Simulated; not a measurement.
# What HF and r²SCAN cost for C3H7KO

C3H7KO (SMILES CC(C)=[O+][KH-]) has 12 atoms, and is taken here as neutral and with spin multiplicity 1. A run at the r²SCAN-D4/def2-SVP level (115 basis functions) finished in 2.9 s, on 2 threads of an Arm Neoverse V2.

Neighbour distances include: K–O 2.31 Å, C–O 1.21 Å, C–C 1.50 Å, K–H 1.81 Å. Single points, computed with an electronic-structure code. Each run used 2 threads of an Arm Neoverse V2.

| Method | Basis | Energy (hartree) | Wall time | Notes |
| --- | --- | --- | --- | --- |
| r²SCAN-D4 | def2-SVP (115 functions) | −793.23600 | 2.9 s | no search from other starts |
| HF | STO-3G (40 functions) | −783.10644 | 0.18 s |  |

No ratio is drawn from the two times, since the runs differ in settings.

The r²SCAN-D4/def2-SVP run was launched with `dft run input.yaml --threads 2 --pin off --max-ram 4350MiB --events-out events.jsonl --progress --plain --runs-dir runs`.

Times are wall-clock times, each measured once on a host shared with other jobs, which makes it rough. The times of the program are those of a development build of December 2026. Unless noted, its times include a search for a lower state from other starts. The results hold for the settings shown, and need not be converged.
